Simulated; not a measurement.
What r²SCAN and PBE0 cost for CH2ClFSn

CH2ClFSn has 6 atoms, and is taken here as neutral and with spin multiplicity 3, which need not be its ground state. A run at the PBE0/def2-TZVPD level (197 basis functions) finished in 8.1 s, on 2 threads of an Intel Xeon Platinum 8259CL (Cascade Lake).

Neighbour distances include: Sn–Cl 2.83 Å, Sn–F 1.99 Å, Sn–C 2.26 Å, C–Cl 1.85 Å. Single point, run with an electronic-structure code. Settings: def2-TZVPD (197 functions); unrestricted; core potential. PBE0 took 8.1 s on 2 threads of an Intel Xeon Platinum 8259CL (Cascade Lake). Result: energy −813.37027 hartree.

Another geometry was used too. Neighbour distances include: Sn–Cl 2.63 Å, Sn–F 2.06 Å, Sn–C 2.30 Å, C–Cl 1.81 Å. Single point, run with an electronic-structure code. Settings: def2-SVP (82 functions); unrestricted; no search from other starts; core potential. r²SCAN-D4 took 3.6 s on 2 threads of an Intel Xeon Platinum 8259CL (Cascade Lake). Result: energy −813.27665 hartree.

The PBE0/def2-TZVPD run was launched with:
    dft run input.yaml --threads 2 --pin off --max-ram 4350MiB --events-out events.jsonl --progress --plain --runs-dir runs

Each time is the wall time of a single run on a shared host, where other jobs can slow it. The program was a development build of December 2026, and later builds may differ in speed. Unless noted, its times include a search for a lower state from other starts. The results hold for the settings shown, and need not be converged.
